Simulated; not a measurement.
# The cost of calculations on Li2MnF4

The system is a crystal of composition Li2MnF4. A run at the r²SCAN level (7 atoms, 14×14×14 k mesh) needed 13 min, on 2 threads of an Arm Neoverse N1.

Cell: 7 atoms, space group I4/mmm, edges of 4.197, 4.197 and 5.404 Å, angles of 112.9°, 112.9° and 90°, 11.36 Å³ per atom. Single point with forces, stress, Bader charges, populations and fields on a grid, run with an electronic-structure code. Settings: plane waves to 420 eV with PAW; an 8×8×8 k mesh; spin-polarised. PBE+U (U = 3.9 eV on Mn) took 42 s on 2 threads of an Arm Neoverse V1. Result: gap 2.98 eV, pressure 0.1 GPa, net moment 5.00 μB.

Another cell: 7 atoms, space group I4/mmm, edges of 5.404 Å, angles of 134.3°, 134.3° and 66.6°, 11.36 Å³ per atom. Single point with forces, stress, populations and analysis of states, run with an electronic-structure code. Settings: plane waves to 500 eV with PAW; a 14×14×14 k mesh; spin-polarised. r²SCAN took 13 min on 2 threads of an Arm Neoverse N1. Result: gap 2.41 eV, pressure −4.2 GPa, largest force 0.204 eV/Å, net moment 5.00 μB.

The r²SCAN run was launched with `dft run input.yaml --threads 2 --pin off --max-ram 5120MiB --backend cpu --events-out ev --progress --plain --runs-dir out`.

Times are wall-clock times, each measured once on a host shared with other jobs, which makes it rough. The program was a development build of December 2026, and later builds may differ in speed. With spin, its times can include a search for a lower state. Gaps are read on the k mesh, which can miss the band edges. Some runs may not have reached the lowest state. The results hold for the settings shown, and need not be converged.
